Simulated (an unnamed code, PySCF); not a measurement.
# The cost of calculations on C5H6FNSi

C5H6FNSi (SMILES C=C(C=CC#N)[SiH2]F) has 14 atoms, and is taken here as neutral and with spin multiplicity 1. A run at the CCSD(T)/def2-SVP level (146 basis functions) needed 41 s in the unnamed code, on 4 threads of an Arm Neoverse V1.

Neighbour distances include: Si–F 1.64 Å, Si–C 1.88 Å, C–N 1.16 Å, C–C 1.35 to 1.46 Å. Single points, computed with the unnamed code. Each run used 4 threads of an Arm Neoverse V1.

| Method | Basis | Energy (hartree) | Correlation energy (hartree) | Wall time | Notes |
| --- | --- | --- | --- | --- | --- |
| MP2 | def2-TZVPP (343 functions) | −637.16152 | −1.33720 | 15 s | 12 frozen orbitals |
| CCSD(T) | def2-SVP (146 functions) | −636.48670 | −1.17585 | 41 s | 12 frozen orbitals |

No cost ratio is given, since the runs differ in settings.

Another geometry was used too. Neighbour distances include: Si–F 1.61 Å, Si–C 1.90 Å, C–N 1.15 Å, C–C 1.34 to 1.45 Å. NMR calculation with field gradients and fields on a grid, computed with PySCF 2.14.0 (with in-house routines). Settings: pcSseg-1 (173 functions); density fitting; PBE0. Result: mean C shielding 48.3 ppm, mean H shielding 25.64 ppm, HOMO–LUMO gap 5.30 eV.

Another geometry was used too. Neighbour distances include: Si–F 1.61 Å, Si–C 1.89 Å, C–N 1.15 Å, C–C 1.34 to 1.45 Å. Single point, computed with the unnamed code. Settings: def2-SVP (146 functions); no search from other starts. r²SCAN-D4 took 2.2 s on 4 threads of an Arm Neoverse V1. Result: energy −637.65562 hartree.

The CCSD(T)/def2-SVP run was launched with `dft run input.yaml --threads 4 --pin off --max-ram 7830MiB --events-out events.jsonl --progress --plain --runs-dir runs`.

Each time is the wall time of a single run on a shared host, where other jobs can slow it. The unnamed code was a development build of December 2026, and later builds may differ in speed. Unless noted, its times include a search for a lower state from other starts. Results belong to these settings; their convergence is not shown here.
